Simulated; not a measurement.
# Tl3H3 at 3 levels of theory: results, times and hardware

Tl3H3 has 6 atoms, and is taken here as neutral and with spin multiplicity 3, which need not be its ground state. A run at the PBE0-D4/def2-TZVP level (168 basis functions) took 11 s, on 4 threads of an Arm Neoverse N1. Every run below took under a minute.

Neighbour distances: Tl–Tl 3.41 to 3.49 Å, Tl–H 2.09 Å. No bond of normal length joins Tl3H, H and H, which come within 2.22 Å. Single points, run with an electronic-structure code. Settings: def2-TZVP (168 functions); unrestricted; no search from other starts; core potential. Each one ran with 4 threads of an Arm Neoverse N1.

| Method | Energy (hartree) | Wall time | Notes |
| --- | --- | --- | --- |
| PBE-D4 | −519.40572 | 4.9 s | started from an earlier run |
| r²SCAN-D4 | −519.53117 | 13 s | started from an earlier run |
| PBE0-D4 | −519.28511 | 11 s |  |

No ratio to PBE-D4 is drawn for r²SCAN-D4 or PBE0-D4, because of different settings or a start from an earlier run.

The PBE0-D4 run was launched with `dft run in.yaml --threads 4 --pin off --events-out ev --progress --plain --max-ram 3916MiB`.

Each time is the wall time of a single run on a shared host, where other jobs can slow it. The program was a development build of December 2026, and later builds may differ in speed. Results belong to these settings; their convergence is not shown here.
